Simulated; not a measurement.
# Timings for RhB3: PBE, r²SCAN and more

The system is a crystal of composition RhB3. A run at the r²SCAN level (4 atoms, 18×18×10 k mesh) needed 99 s, on 1 thread of an Arm Neoverse V2. Every run below took under five minutes.

Cell: 4 atoms, space group P-6m2, edges of 2.908, 2.908 and 4.597 Å, angles of 90°, 90° and 120°, 8.42 Å³ per atom. Single points with forces and stress, computed with an electronic-structure code. Settings: no spin polarisation. Each one ran with 1 thread of an Arm Neoverse V2.
- LDA (plane waves to 420 eV with PAW; 18×18×10 mesh; also bands on a path, DOS, Bader charges, populations and fields on a grid): 64 s; no gap, pressure −11.7 GPa, largest force 0.043 eV/Å
- PBE (plane waves to 420 eV with PAW; 6×6×4 mesh): 1.5 s; no gap, pressure −0.1 GPa, largest force 0.027 eV/Å
- r²SCAN (plane waves to 500 eV with PAW; 18×18×10 mesh; also bands on a path, DOS, Bader charges, populations and fields on a grid): 99 s; no gap, pressure −2.8 GPa, largest force 0.031 eV/Å

No ratio to PBE is drawn for r²SCAN, since the runs differ in settings.

The r²SCAN run was launched with `dft run input.yaml --threads 1 --pin off --max-ram 3072MiB --backend cpu --events-out ev --progress --plain --runs-dir out`.

Each time is the wall time of a single run on a host shared with other jobs, which makes it rough. The program was a development build of December 2026, and later builds may differ in speed. Results belong to these settings; their convergence is not shown here.
